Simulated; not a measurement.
# C6H6O2S: results and run times by method

C6H6O2S (SMILES O=c1ccscc1CO) has 15 atoms, and is taken here as neutral and with spin multiplicity 1. A run at the r²SCAN-D4/def2-SVP level (160 basis functions) needed 2.0 s, on 4 threads of an Arm Neoverse V2.

Neighbour distances include: C–S 1.72 Å, C–O 1.22 to 1.40 Å, C–C 1.34 to 1.51 Å, O–H 0.96 Å. Single points, run with an electronic-structure code. Each one ran with 4 threads of an Arm Neoverse V2.

| Method | Basis | Energy (hartree) | Wall time | Notes |
| --- | --- | --- | --- | --- |
| r²SCAN-D4 | def2-SVP (160 functions) | −780.22287 | 2.0 s | no search from other starts |
| HF | STO-3G (55 functions) | −768.71536 | 0.22 s |  |

No ratio is drawn from the two times, since the runs differ in settings.

The r²SCAN-D4/def2-SVP run was launched with `dft run input.yaml --threads 4 --pin off --max-ram 7830MiB --events-out events.jsonl --progress --plain --runs-dir runs`.

Each time is the wall time of a single run on a host shared with other jobs, which makes it rough. The times of the program are those of a development build of December 2026. Unless noted, its times include a search for a lower state from other starts. The results hold for the settings shown, and need not be converged.
